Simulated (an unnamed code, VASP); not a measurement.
# In5AlAsP5 at 4 levels of theory: results, times and hardware

The system is an interface cell of composition In5AlAsP5. A run at the HSE06 level (12 atoms, 4×4×1 k mesh) took 56 min in VASP, with 1 MPI rank on an Intel Xeon.

Cell: 12 atoms, edges of 4.156, 4.156 and 17.391 Å, angles of 90°. Single points with forces and stress, run with VASP 6.6.1. Settings: no spin polarisation.

| Method | Basis | k mesh | Gap (eV) | Largest force (eV/Å) | Wall time | Hardware | Notes |
| --- | --- | --- | --- | --- | --- | --- | --- |
| PBEsol | PAW (Al, As, In_d, P), 400 eV | 6×6×1 | 0.70 | 0.026 | 2.7 min | 1 MPI rank, AMD EPYC (Zen 5) |  |
| r²SCAN | PAW (Al, As, In_d, P), 440 eV | 4×4×1 | 1.25 | 0.084 | 7.5 min | 1 MPI rank, AMD EPYC (Zen 5) |  |
| HSE06 | PAW (Al, As, In_d, P), 400 eV | 4×4×1 | 1.58 | 0.036 | 56 min | 1 MPI rank, Intel Xeon | PRECFOCK = Fast; also fields on a grid |

No ratio to PBEsol is drawn for r²SCAN or HSE06, since the runs differ in hardware or settings. The times of r²SCAN and HSE06 include a first step with PBE, which took 79 s and 95 s.

Another structure of this composition: 12 atoms, edges of 4.012, 4.012 and 20.626 Å, angles of 90°, 90° and 120°. Single points with forces, populations and analysis of states, run with the unnamed code. Settings: plane waves to 420 eV with PAW; a 4×4×1 k mesh.

| Method | Gap (eV) | Largest force (eV/Å) | Hardware | Notes |
| --- | --- | --- | --- | --- |
| HSE06 | 1.34 | 0.072 | 7 threads, Arm Neoverse V2 | no spin polarisation |
| HSE06+SOC | 1.22 | 0.070 | 1 × NVIDIA GB200 + 8 threads, Arm Neoverse V2 | noncollinear spin |

Each step of the HSE06 (VASP) run was launched with `mpirun -np 1 vasp_std > vasp.out`.

Each time is the wall time of a single run on a host shared with other jobs, which makes it rough. Gaps lie between the cell's highest filled and lowest empty level on the k mesh. The results hold for the settings shown, and need not be converged.
